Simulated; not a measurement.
# The cost of calculations on C3H4B

C3H4B has 8 atoms, and is taken here as neutral and with spin multiplicity 2. A run at the r²SCAN-D4/def2-SVP level (76 basis functions) took 4.5 s, on 1 thread of an Intel Xeon Platinum 8175M (Skylake). Every run below took under ten seconds.

Neighbour distances: C–C 1.42 to 1.53 Å, B–C 1.37 Å, C–H 1.08 Å. No bond of normal length joins C3H2B, H and H, which come within 0.93 Å. Single points, run with an electronic-structure code. Settings: unrestricted. Each run used 1 thread of an Intel Xeon Platinum 8175M (Skylake).

| Method | Basis | Energy (hartree) | Wall time | Notes |
| --- | --- | --- | --- | --- |
| r²SCAN-D4 | def2-SVP (76 functions) | −141.04521 | 4.5 s | no search from other starts |
| HF | STO-3G (24 functions) | −138.49923 | 0.99 s |  |

No ratio is drawn from the two times, since the runs differ in settings. ⟨S²⟩ of the unrestricted determinant reaches 1.71, against 0.75 for a pure spin state.

The r²SCAN-D4/def2-SVP run was launched with `dft run input.yaml --threads 1 --pin off --max-ram 2610MiB --events-out events.jsonl --progress --plain --runs-dir runs`.

Times are wall-clock times, each measured once on a shared host, where other jobs can slow it. The program was a development build of December 2026, and later builds may differ in speed. Unless noted, its times include a search for a lower state from other starts. The results hold for the settings shown, and need not be converged.
